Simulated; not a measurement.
# C5: results and run times by method

C5 has 5 atoms, and is taken here with a charge of −1 and with spin multiplicity 2. A run at the CCSD(T)/def2-TZVPPD level (185 basis functions) needed 7.1 min, on 4 threads of an Arm Neoverse V2, building on an earlier run.

Neighbour distances: C–C 1.40 to 1.67 Å. Single points, computed with an electronic-structure code. Settings: unrestricted; no search from other starts; started from an earlier run. Each run used 4 threads of an Arm Neoverse V2.

| Method | Basis | Energy (hartree) | Correlation energy (hartree) | Wall time | Notes |
| --- | --- | --- | --- | --- | --- |
| PBE-D4 | def2-TZVPD (185 functions) | −190.03541 | – | 2.0 s | also forces |
| revPBE-D4 | def2-TZVPD (185 functions) | −190.24609 | – | 1.8 s |  |
| r²SCAN-D4 | def2-TZVPD (185 functions) | −190.15162 | – | 3.5 s |  |
| HF | def2-TZVPD (185 functions) | −189.03085 | – | 2.3 s |  |
| PBE0-D4 | def2-TZVPD (185 functions) | −190.02363 | – | 2.0 s |  |
| CCSD(T) | def2-TZVPPD (185 functions) | −189.82810 | −0.79725 | 7.1 min | 5 frozen orbitals |

No ratio to PBE-D4/def2-TZVPD is drawn for r²SCAN-D4/def2-TZVPD, PBE0-D4/def2-TZVPD or CCSD(T)/def2-TZVPPD, since the runs differ in settings. The highest filled level lies above zero in at least one run, where the extra charge is then held only by the finite basis. ⟨S²⟩ of the unrestricted determinant reaches 0.95, against 0.75 for a pure spin state. The T1 diagnostic reaches 0.049, so coupled cluster is less dependable here than usual.

The CCSD(T)/def2-TZVPPD run was launched with `dft run in.yaml --threads 4 --pin off --events-out ev --progress --plain --max-ram 3916MiB`.

Times are wall-clock times, each measured once on a shared host, where other jobs can slow it. The program was a development build of December 2026, and later builds may differ in speed. Results belong to these settings; their convergence is not shown here.
